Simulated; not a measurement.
# C2H9NOSi3: results and run times by method

C2H9NOSi3 (SMILES N#C[SiH2]C[SiH2]O[SiH3]) has 16 atoms, and is taken here as neutral and with spin multiplicity 1. A run at the CCSD(T)/def2-SVP level (155 basis functions) took 38 s, on 4 threads of an Arm Neoverse V1. Every run below took under a minute.

Neighbour distances include: Si–O 1.65 to 1.66 Å, Si–C 1.87 to 1.89 Å, C–N 1.16 Å, Si–H 1.49 Å. Single points, run with an electronic-structure code. Hardware for each run: 4 threads of an Arm Neoverse V1.
- MP2 (def2-TZVPP, 376 functions; 19 frozen orbitals): 15 s; energy −1078.43332 hartree, correlation energy −1.11227 hartree
- CCSD(T) (def2-SVP, 155 functions; 19 frozen orbitals): 38 s; energy −1077.75223 hartree, correlation energy −0.99732 hartree

No ratio is drawn from the two times, since the runs differ in settings.

Another geometry was used too. Neighbour distances include: Si–O 1.61 to 1.62 Å, Si–C 1.87 to 1.90 Å, C–N 1.15 Å, Si–H 1.46 to 1.47 Å. Single point, computed with an electronic-structure code. Settings: def2-SVP (155 functions); no search from other starts. r²SCAN-D4 took 2.8 s on 4 threads of an Arm Neoverse V1. Result: energy −1079.52089 hartree.

The CCSD(T)/def2-SVP run was launched with `dft run input.yaml --threads 4 --pin off --max-ram 7830MiB --events-out events.jsonl --progress --plain --runs-dir runs`.

Times are wall-clock times, each measured once on a host shared with other jobs, which makes it rough. The times of the program are those of a development build of December 2026. Unless noted, its times include a search for a lower state from other starts. Results belong to these settings; their convergence is not shown here.
